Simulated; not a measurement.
# CH7AlBNSi: results and run times by method

CH7AlBNSi (SMILES B[SiH2][CH]1[NH][AlH]1) has 12 atoms, and is taken here as neutral and with spin multiplicity 1. A run at the CCSD(T)/def2-TZVPP level (275 basis functions) needed 3.3 min, on 4 threads of an Arm Neoverse V1. Every run below took under five minutes.

Neighbour distances include: Si–C 1.88 Å, Al–N 1.72 Å, B–Si 2.00 Å, Al–C 1.93 Å. Single points, run with an electronic-structure code. Each one ran with 4 threads of an Arm Neoverse V1.

| Method | Basis | Energy (hartree) | Correlation energy (hartree) | HOMO–LUMO gap (eV) | Dipole (D) | Wall time | Notes |
| --- | --- | --- | --- | --- | --- | --- | --- |
| PBE-D4 | def2-TZVPP (275 functions) | −653.36352 | – | 2.15 | 2.10 | 3.4 s | also forces |
| r²SCAN-D4 | def2-TZVPP (275 functions) | −653.68550 | – | 2.60 | 2.04 | 7.0 s | also forces |
| B3LYP-D4 | def2-TZVPP (275 functions) | −653.88317 | – | 3.76 | 1.87 | 7.0 s | also forces |
| PBE0-D4 | def2-TZVPP (275 functions) | −653.42972 | – | 4.16 | – | 4.4 s |  |
| ωB97X-V | def2-TZVPP (275 functions) | −653.69261 | – | 8.52 | – | 11 s |  |
| B2PLYP | def2-TZVPP (275 functions) | −653.46357 | – | – | – | 7.5 s | 13 frozen orbitals |
| MP2 | def2-QZVPP (521 functions) | −652.64380 | −0.72285 | – | – | 32 s | 13 frozen orbitals |
| CCSD(T) | def2-TZVPP (275 functions) | −652.65987 | −0.76085 | – | – | 3.3 min | 13 frozen orbitals |

At the same numerical settings on the same kind of machine, r²SCAN-D4/def2-TZVPP took about 2.1 times as long as PBE-D4/def2-TZVPP, and B3LYP-D4/def2-TZVPP about 2.1 times. No ratio to PBE-D4/def2-TZVPP is drawn for the other higher levels, since the runs differ in settings.

The CCSD(T)/def2-TZVPP run was launched with `dft run in.yaml --threads 4 --pin off --events-out ev --progress --plain --max-ram 10444MiB`.

Times are wall-clock times, each measured once on a host shared with other jobs, which makes it rough. The times of the program are those of a development build of December 2026. Unless noted, its times include a search for a lower state from other starts. Results belong to these settings; their convergence is not shown here.
